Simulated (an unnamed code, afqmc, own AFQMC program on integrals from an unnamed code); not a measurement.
# GeSiH3 at 14 levels of theory: results, times and hardware

GeSiH3 has 5 atoms, and is taken here with a charge of +1 and with spin multiplicity 1. A run at the CCSDTQ/cc-pVDZ level (60 basis functions) finished in 17 s in the unnamed code, on one NVIDIA H100 GPU and 1 thread of an AMD EPYC 7R13 (Zen 3).

Neighbour distances: Ge–Si 2.35 Å, Ge–H 1.60 Å, Si–H 1.49 Å. Single points, run with the unnamed code.

| Method | Basis | Energy (hartree) | Correlation energy (hartree) | Wall time | Hardware | Notes |
| --- | --- | --- | --- | --- | --- | --- |
| BLYP | cc-pVDZ (60 functions) | −2367.94000 | – | 13 s | 1 thread, Arm Neoverse V1 | unrestricted |
| PBE | cc-pVDZ (60 functions) | −2367.41169 | – | 14 s | 1 thread, Arm Neoverse V1 | unrestricted |
| r²SCAN | cc-pVDZ (60 functions) | −2367.83530 | – | 31 s | 1 thread, Arm Neoverse V1 | unrestricted |
| HF | cc-pVDZ (60 functions) | −2365.67021 | – | 3.4 s | 1 thread, Arm Neoverse V1 | unrestricted |
| B3LYP | cc-pVDZ (60 functions) | −2367.95399 | – | 8.0 s | 1 thread, Arm Neoverse V1 | unrestricted |
| PBE0 | cc-pVDZ (60 functions) | −2367.49487 | – | 7.0 s | 1 thread, Arm Neoverse V1 | unrestricted |
| ωB97M-V | cc-pVDZ (60 functions) | −2367.74089 | – | 21 s | 1 thread, Arm Neoverse V1 | unrestricted |
| B2PLYP | cc-pVDZ (60 functions) | −2367.33550 | – | 8.5 s | 1 thread, Arm Neoverse V1 | 19 frozen orbitals; unrestricted |
| MP2 | cc-pVDZ (60 functions) | −2365.81042 | −0.14020 | 4.3 s | 1 thread, Arm Neoverse V1 | 19 frozen orbitals; unrestricted |
| RPA@PBE | cc-pVDZ (60 functions) | −2365.96196 | −0.32425 | 18 s | 1 thread, Arm Neoverse V1 | 19 frozen orbitals; unrestricted |
| CCSD(T) | cc-pVDZ (60 functions) | −2365.86098 | −0.19077 | 14 s | 1 thread, Arm Neoverse V1 | 19 frozen orbitals; unrestricted |
| CCSD(T) | cc-pVTZ (119 functions) | −2365.98221 | −0.22578 | 18 s | 1 × NVIDIA H100 + 2 threads, AMD EPYC 7R13 (Zen 3) | 19 frozen orbitals; unrestricted |
| CCSDT(Q) | cc-pVDZ (60 functions) | −2365.86295 | −0.19796 | 10 s | 1 thread, Arm Neoverse V1 | 19 frozen orbitals |
| CCSDTQ | cc-pVDZ (60 functions) | −2365.86299 | −0.19800 | 17 s | 1 × NVIDIA H100 + 1 thread, AMD EPYC 7R13 (Zen 3) | 19 frozen orbitals |

No ratio to PBE/cc-pVDZ is drawn for the higher levels, because of different hardware or settings or searches for a lower state. ⟨S²⟩ of the unrestricted determinant reaches 0.60, against 0.00 for a pure spin state. MP2/cc-pVDZ gives 73 % of the correlation energy of CCSD(T)/cc-pVDZ. The T1 diagnostic reaches 0.090, so coupled cluster is less dependable here than usual.

The geometry is the same as above. Single point, run with afqmc (an in-house AFQMC program). Settings: cc-pVDZ (60 functions); unrestricted; 10 correlated electrons; integrals made beforehand. AFQMC/CISD (phaseless, with the CISD trial state; statistical error 0.16 millihartree) result: energy −2365.86249 hartree.

The CCSDTQ/cc-pVDZ run was launched with `dft run in.yaml --threads 1 --pin off --events-out ev --progress --plain --max-ram 24576MiB --backend cuda --devices 0, --max-vram 18GiB`.

Times are wall-clock times, each measured once on a shared host, where other jobs can slow it. Other jobs may have used the GPU too. The times of the unnamed code are those of a development build of December 2026. Unless noted, its times include a search for a lower state from other starts. The results hold for the settings shown, and need not be converged.
